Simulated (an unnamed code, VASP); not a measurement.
# The cost of calculations on MoS

The system is a crystal of composition MoS. A run at the HSE06 level (2 atoms, 6×6×6 k mesh) finished in 8.9 min in VASP, with 4 MPI ranks on an Intel Xeon Platinum 8375C (Ice Lake).

Cell: 2 atoms, space group Pm-3m, edges of 3.006 Å, angles of 90°, 13.58 Å³ per atom. Single points with populations, run with VASP 6.6.1. Settings: spin-polarised.

| Method | Basis | k mesh | Gap (eV) | Pressure (GPa) | Net moment (μB) | Wall time | Hardware |
| --- | --- | --- | --- | --- | --- | --- | --- |
| PBE | PAW (Mo_sv, S), 500 eV | 6×6×6 | none | 0.3 | 0.00 | 22 s | 1 MPI rank, Intel Xeon Platinum 8481C (Sapphire Rapids) |
| r²SCAN | PAW (Mo_sv, S), 520 eV | 14×14×14 | none | −1.0 | 0.00 | 2.0 min | 1 MPI rank, Intel Xeon 6975P-C (Granite Rapids) |
| HSE06 | PAW (Mo_sv, S), 400 eV | 6×6×6 | none | −8.8 | 0.11 | 8.9 min | 4 MPI ranks, Intel Xeon Platinum 8375C (Ice Lake) |

No ratio to PBE is drawn for r²SCAN or HSE06, since the runs differ in hardware and settings. The times of r²SCAN and HSE06 include a first step with PBE, which took 33 s and 4.5 s. A busy host probably lengthened the run of r²SCAN.

Starting cell: 2 atoms, space group Pm-3m, edges of 2.970 Å, angles of 90°, 13.10 Å³ per atom. Relaxations of cell and atoms, run with the unnamed code.

| Method | Basis | k mesh | Relaxed volume (Å³/atom) | Gap (eV) | Net moment (μB) | Hardware | Notes |
| --- | --- | --- | --- | --- | --- | --- | --- |
| PBEsol | PAW, 420 eV | 14×14×14 | 13.11 | none | – | 1 thread, Arm Neoverse V1 | no spin polarisation; also fields on a grid |
| r²SCAN+U | PAW, 500 eV | 6×6×6 | 15.29 | none | 2.00 | 1 thread, Intel Xeon at 2.5 GHz (Skylake/Cascade Lake) | U = 4.38 eV on Mo; spin-polarised; also populations |

Each step of the HSE06 run was launched with `mpirun -np 4 vasp_std > vasp.out`.

Each time is the wall time of a single run on a host shared with other jobs, which makes it rough. The unnamed code was a development build of December 2026. Some runs may not have reached the lowest state. Results belong to these settings; their convergence is not shown here.
